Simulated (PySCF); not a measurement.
# Timings for C6H5BCl2F: ωB97X and PBE0

C6H5BCl2F (SMILES F[B-](Cl)(Cl)c1ccccc1) has 15 atoms, and is taken here with a charge of −1 and with spin multiplicity 1. An NMR calculation at the PBE0/pcSseg-1 level (209 basis functions) finished in 26 s in PySCF, on 1 thread of an Arm Neoverse V2. Every run below took under a minute.

Neighbour distances include: B–Cl 1.91 Å, B–F 1.39 Å, C–C 1.40 Å, B–C 1.62 Å. NMR calculation, computed with PySCF 2.14.0 (with in-house routines). Settings: pcSseg-1 (209 functions); density fitting. PBE0 took 26 s on 1 thread of an Arm Neoverse V2. Result: mean C shielding 46.9 ppm, mean H shielding 23.95 ppm, HOMO–LUMO gap 6.65 eV.

The geometry is the same as above. Single point, run with PySCF 2.14.0 (with in-house routines). Settings: ma-def2-SVP (213 functions); density fitting. ωB97X-D3(BJ) took 15 s on 1 thread of an Arm Neoverse V2. Result: energy −1276.61010 hartree, HOMO–LUMO gap 9.76 eV.

Times are wall-clock times, each measured once on a host shared with other jobs, which makes it rough. Results belong to these settings; their convergence is not shown here.
